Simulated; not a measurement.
What PBE and B3LYP cost for CH7AlBNSi

CH7AlBNSi (SMILES BC=[N][AlH][SiH3]) has 12 atoms, and is taken here as neutral and with spin multiplicity 1. A geometry optimisation at the B3LYP-D4/6-31G level (67 basis functions) finished in 2.6 min, on 1 thread of an Arm Neoverse V2.

Neighbour distances at the start include: Al–Si 2.30 Å, Al–N 1.97 Å, C–N 1.25 Å, B–C 1.52 Å. Geometry optimisations, run with an electronic-structure code.

Method    Basis                     Energy (hartree)  Dipole (D)  Wall time  Hardware                    Notes
PBE-D4    def2-SVP (113 functions)  −653.10212        1.43        59 s       4 threads, Arm Neoverse V1
r²SCAN    STO-3G (40 functions)     −645.91205        1.61        3.7 min    1 thread, Arm Neoverse N1   no search from other starts
B3LYP-D4  6-31G (67 functions)      −653.75650        1.16        2.6 min    1 thread, Arm Neoverse V2

No ratio to PBE-D4/def2-SVP is drawn for r²SCAN/STO-3G or B3LYP-D4/6-31G, since the runs differ in hardware and settings.

The B3LYP-D4/6-31G run was launched with:
    dft run input.yaml --threads 1 --pin off --max-ram 2048MiB --backend cpu --events-out ev --progress --plain --runs-dir out

Each time is the wall time of a single run on a host shared with other jobs, which makes it rough. The program was a development build of December 2026, and later builds may differ in speed. Unless noted, its times include a search for a lower state from other starts. Results belong to these settings; their convergence is not shown here.
